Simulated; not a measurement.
What wPBEh and r²SCAN cost for C3H6BrF

C3H6BrF (SMILES CC(C)(F)Br) has 11 atoms, and is taken here as neutral and with spin multiplicity 3, which need not be its ground state. A run at the r²SCAN-D4/def2-SVP level (118 basis functions) needed 9.3 s, on 2 threads of an Arm Neoverse V1. Every run below took under a minute.

Neighbour distances: C–Br 1.98 Å, C–F 1.37 Å, C–C 1.50 Å, C–H 1.09 Å. Single point, run with an electronic-structure code. Settings: def2-SVPD (172 functions); unrestricted; density fitting. wPBEh took 13 s on 4 threads of an Arm Neoverse V1. Result: energy −2790.74340 hartree.

Another geometry was used too. Neighbour distances: C–Br 2.00 Å, C–F 1.37 Å, C–C 1.51 Å, C–H 1.09 Å. Single point, computed with an electronic-structure code. Settings: def2-SVP (118 functions); unrestricted; no search from other starts. r²SCAN-D4 took 9.3 s on 2 threads of an Arm Neoverse V1. Result: energy −2791.13444 hartree.

The r²SCAN-D4/def2-SVP run was launched with:
    dft run input.yaml --threads 2 --pin off --max-ram 5220MiB --events-out events.jsonl --progress --plain --runs-dir runs

Each time is the wall time of a single run on a host shared with other jobs, which makes it rough. The program was a development build of December 2026, and later builds may differ in speed. Unless noted, its times include a search for a lower state from other starts. Results belong to these settings; their convergence is not shown here.
